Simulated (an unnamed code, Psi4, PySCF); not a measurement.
CH2F at 16 levels of theory: results, times and hardware

CH2F has 4 atoms, and is taken here as neutral and with spin multiplicity 2. A run at the CCSD(T)/def2-QZVPP level (174 basis functions) finished in 9.5 s in the unnamed code, on 4 threads of an Arm Neoverse V2. Every run below took under a minute.

Neighbour distances: C–F 1.33 Å, C–H 1.08 Å. Single points, run with the unnamed code. Settings: unrestricted.

Method    Basis                       Energy (hartree)  Correlation energy (hartree)  Wall time  Hardware                                            Notes
BLYP      cc-pVDZ (38 functions)      −139.04048        –                             0.65 s     1 thread, Arm Neoverse V1
PBE       cc-pVDZ (38 functions)      −138.92035        –                             0.73 s     1 thread, Arm Neoverse V1
r²SCAN    cc-pVDZ (38 functions)      −139.00830        –                             1.6 s      1 thread, Arm Neoverse V1
HF        cc-pVDZ (38 functions)      −138.41131        –                             0.18 s     1 thread, Arm Neoverse V1
B3LYP     cc-pVDZ (38 functions)      −139.07356        –                             0.85 s     1 thread, Arm Neoverse V1
PBE0      cc-pVDZ (38 functions)      −138.92926        –                             0.91 s     1 thread, Arm Neoverse V1
ωB97M-V   cc-pVDZ (38 functions)      −139.01947        –                             3.4 s      1 thread, Arm Neoverse V1
B2PLYP    cc-pVDZ (38 functions)      −138.95303        –                             1.0 s      1 thread, Arm Neoverse V1                           2 frozen orbitals
MP2       def2-SVP (38 functions)     −138.60183        −0.30676                      0.22 s     1 thread, Arm Neoverse V1                           no frozen orbitals
RPA@PBE   cc-pVDZ (38 functions)      −138.87989        −0.48643                      0.82 s     1 thread, Arm Neoverse V1                           2 frozen orbitals
CCSD(T)   cc-pVDZ (38 functions)      −138.74213        −0.33082                      0.88 s     1 thread, Arm Neoverse V1                           2 frozen orbitals
CCSD(T)   cc-pVTZ (88 functions)      −138.88663        −0.42671                      9.5 s      1 × NVIDIA H100 + 2 threads, AMD EPYC 7R13 (Zen 3)  2 frozen orbitals; also forces
CCSD(T)   def2-QZVPP (174 functions)  −138.93169        −0.45738                      9.5 s      4 threads, Arm Neoverse V2                          2 frozen orbitals
CCSDT(Q)  cc-pVDZ (38 functions)      −138.74321        −0.33190                      20 s       1 thread, Arm Neoverse V1                           2 frozen orbitals

No ratio to PBE/cc-pVDZ is drawn for the higher levels, because of different hardware or settings or searches for a lower state. CCSDT(Q)/cc-pVDZ lies 1.08 millihartree below CCSD(T)/cc-pVDZ.

Neighbour distances: C–F 1.33 Å, C–H 1.08 Å. Single points, run with PySCF 2.14.0. Settings: STO-6G (12 functions); unrestricted. Each run used 1 thread of an AMD EPYC 7B13 (Zen 3).

Method   Energy (hartree)  Correlation energy (hartree)  Dipole (D)  Notes
PBE      −138.29617        –                             0.38
r²SCAN   −138.40890        –                             0.51
B3LYP    −138.44561        –                             0.49
B2PLYP   −138.26821        –                             –           2 frozen orbitals
MP2      −137.89192        −0.05520                      –           2 frozen orbitals
CISD     −137.91264        −0.07592                      –           2 frozen orbitals
CCSD(T)  −137.91575        −0.07903                      –           2 frozen orbitals
CCSDT    −137.91629        −0.07957                      –           2 frozen orbitals

CCSDT lies 0.54 millihartree below CCSD(T).

The geometry is the same as just above. Single points, run with the unnamed code. Settings: STO-3G (12 functions); unrestricted. Each one ran with 1 thread of an Arm Neoverse V2.

Method   Energy (hartree)  Wall time  Notes
PBE      −136.98287        0.72 s
full CI  −136.61234        0.20 s     2 frozen orbitals

No ratio is drawn from the two times, because of searches for a lower state.

The geometry is the same as just above. Single points, run with Psi4 1.11. Settings: unrestricted.

Method   Basis                     Energy (hartree)  Correlation energy (hartree)  Dipole (D)  Hardware                                               Notes
PBE      6-31G* (32 functions)     −138.90823        –                             1.04        1 thread, Intel Xeon 6975P-C (Granite Rapids)          also forces
HSE06    cc-pVTZ (88 functions)    −138.99268        –                             1.27        1 thread, AMD EPYC 7R43 (Zen 3)
MP2      pcseg-1 (38 functions)    −138.66832        −0.30172                      –           1 thread, Intel Xeon 6975P-C (Granite Rapids)          2 frozen orbitals
CCSD(T)  6-311+G** (56 functions)  −138.80708        −0.35827                      –           1 thread, Intel Xeon Platinum 8488C (Sapphire Rapids)  2 frozen orbitals; density fitting

No ratio to PBE/6-31G* is drawn for HSE06/cc-pVTZ, MP2/pcseg-1 or CCSD(T)/6-311+G**, since the runs differ in hardware or settings.

The CCSD(T)/def2-QZVPP run was launched with:
    dft run in.yaml --threads 4 --pin off --events-out ev --progress --plain --max-ram 9574MiB

Each time is the wall time of a single run on a host shared with other jobs, which makes it rough. Other jobs may have used the GPU too. The times of the unnamed code are those of a development build of December 2026. Unless noted, its times include a search for a lower state from other starts. Results belong to these settings; their convergence is not shown here.
